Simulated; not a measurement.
# Cd3Se2 at 2 levels of theory: results, times and hardware

The system is a crystal of composition Cd3Se2. A run at the r²SCAN level (10 atoms, 12×12×2 k mesh) needed 2.1 min, on 1 thread of an Arm Neoverse V1. Every run below took under five minutes.

Cell: 10 atoms, space group P6_3/mmc, edges of 4.079, 4.079 and 18.433 Å, angles of 90°, 90° and 120°, 26.56 Å³ per atom. Single points with forces and stress, computed with an electronic-structure code. Settings: no spin polarisation. Each run used 1 thread of an Arm Neoverse V1.

| Method | Basis | k mesh | Gap (eV) | Pressure (GPa) | Largest force (eV/Å) | Wall time |
| --- | --- | --- | --- | --- | --- | --- |
| PBE | PAW, 420 eV | 6×6×2 | none | 0.1 | 0.041 | 20 s |
| r²SCAN | PAW, 500 eV | 12×12×2 | 0.50 | −1.6 | 0.036 | 2.1 min |

No cost ratio is given, since the runs differ in settings.

The r²SCAN run was launched with `dft run input.yaml --threads 1 --pin off --max-ram 2560MiB --backend cpu --events-out ev --progress --plain --runs-dir out`.

Times are wall-clock times, each measured once on a host shared with other jobs, which makes it rough. The program was a development build of December 2026, and later builds may differ in speed. Gaps are read on the k mesh, which can miss the band edges. Results belong to these settings; their convergence is not shown here.
